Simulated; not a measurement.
# YbNi2B2C at 3 levels of theory: results, times and hardware

The system is a crystal of composition YbNi2B2C. A relaxation of cell and atoms at the r²SCAN level (6 atoms, 14×14×14 k mesh) took 8.8 min, on 2 threads of an Intel Xeon Platinum 8259CL (Cascade Lake).

Starting cell: 6 atoms, space group I4/mmm, edges of 5.614 Å, angles of 142.8°, 142.8° and 53.7°, 10.73 Å³ per atom. Relaxations of cell and atoms, run with an electronic-structure code. Settings: no spin polarisation.
- LDA (plane waves to 420 eV with PAW; 8×8×8 mesh): 73 s on 1 thread of an Arm Neoverse V1; relaxed volume 10.06 Å³/atom, no gap
- PBEsol (plane waves to 420 eV with PAW; 8×8×8 mesh): 83 s on 1 thread of an Arm Neoverse V1; relaxed volume 10.37 Å³/atom, no gap
- r²SCAN (plane waves to 500 eV with PAW; 14×14×14 mesh): 8.8 min on 2 threads of an Intel Xeon Platinum 8259CL (Cascade Lake); relaxed volume 10.54 Å³/atom, no gap

No ratio to LDA is drawn for r²SCAN, since the runs differ in hardware and settings.

The r²SCAN run was launched with `dft run input.yaml --threads 2 --pin off --max-ram 5120MiB --backend cpu --events-out ev --progress --plain --runs-dir out`.

Each time is the wall time of a single run on a shared host, where other jobs can slow it. The program was a development build of December 2026, and later builds may differ in speed. Results belong to these settings; their convergence is not shown here.
